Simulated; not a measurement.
# How long does CCSD(T) take for C4H10O2Si?

C4H10O2Si (SMILES CO[SiH](C)CC=O) has 17 atoms, and is taken here as neutral and with spin multiplicity 1. A run at the CCSD(T)/def2-SVP level (152 basis functions) took 2.4 min, on 2 threads of an Intel Xeon at 2.5 GHz (Skylake/Cascade Lake).

Neighbour distances include: Si–O 1.67 Å, Si–C 1.87 to 1.90 Å, C–O 1.21 to 1.41 Å, C–C 1.49 Å. Single points, run with an electronic-structure code. Each run used 2 threads of an Intel Xeon at 2.5 GHz (Skylake/Cascade Lake).
- MP2 (def2-TZVPP, 368 functions; 11 frozen orbitals): 60 s; energy −597.40570 hartree, correlation energy −1.26914 hartree
- CCSD(T) (def2-SVP, 152 functions; 11 frozen orbitals): 2.4 min; energy −596.78917 hartree, correlation energy −1.12015 hartree

No ratio is drawn from the two times, since the runs differ in settings.

Another geometry was used too. Neighbour distances include: Si–O 1.62 Å, Si–C 1.90 to 1.92 Å, C–O 1.20 to 1.40 Å, C–C 1.47 Å. Single point, run with an electronic-structure code. Settings: def2-SVP (152 functions); no search from other starts. r²SCAN-D4 took 7.8 s on 2 threads of an Intel Xeon at 2.5 GHz (Skylake/Cascade Lake). Result: energy −597.89458 hartree, HOMO–LUMO gap 4.48 eV.

The CCSD(T)/def2-SVP run was launched with `dft run input.yaml --threads 2 --pin off --max-ram 5220MiB --events-out events.jsonl --progress --plain --runs-dir runs`.

Each time is the wall time of a single run on a shared host, where other jobs can slow it. The program was a development build of December 2026, and later builds may differ in speed. Unless noted, its times include a search for a lower state from other starts. Results belong to these settings; their convergence is not shown here.
